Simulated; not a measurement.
# How long does r²SCAN take for LiPdF3?

The system is a crystal of composition LiPdF3. A relaxation of cell and atoms at the r²SCAN+rVV10 level (10 atoms, 6×6×6 k mesh) finished in 68 s, on 4 threads of an Arm Neoverse V2. Every run below took under five minutes.

Starting cell: 10 atoms, space group R-3, edges of 5.671 Å, angles of 55.6°, 11.59 Å³ per atom. Relaxation of cell and atoms, run with an electronic-structure code. Further output: fields on a grid. Settings: plane waves to 500 eV with PAW; a 6×6×6 k mesh; no spin polarisation. r²SCAN+rVV10 took 68 s on 4 threads of an Arm Neoverse V2. Result: relaxed volume 11.26 Å³/atom, no gap.

Starting cell: 10 atoms, space group R-3, edges of 5.782 Å, angles of 53°, 11.44 Å³ per atom. Relaxation of cell and atoms, computed with an electronic-structure code. Settings: plane waves to 420 eV with PAW; a 6×6×6 k mesh; no spin polarisation. PBEsol took 73 s on 4 threads of an Arm Neoverse V2. Result: relaxed volume 11.59 Å³/atom, no gap.

The r²SCAN+rVV10 run was launched with `dft run input.yaml --threads 4 --pin off --max-ram 4608MiB --backend cpu --events-out ev --progress --plain --runs-dir out`.

Each time is the wall time of a single run on a host shared with other jobs, which makes it rough. The program was a development build of December 2026, and later builds may differ in speed. The results hold for the settings shown, and need not be converged.
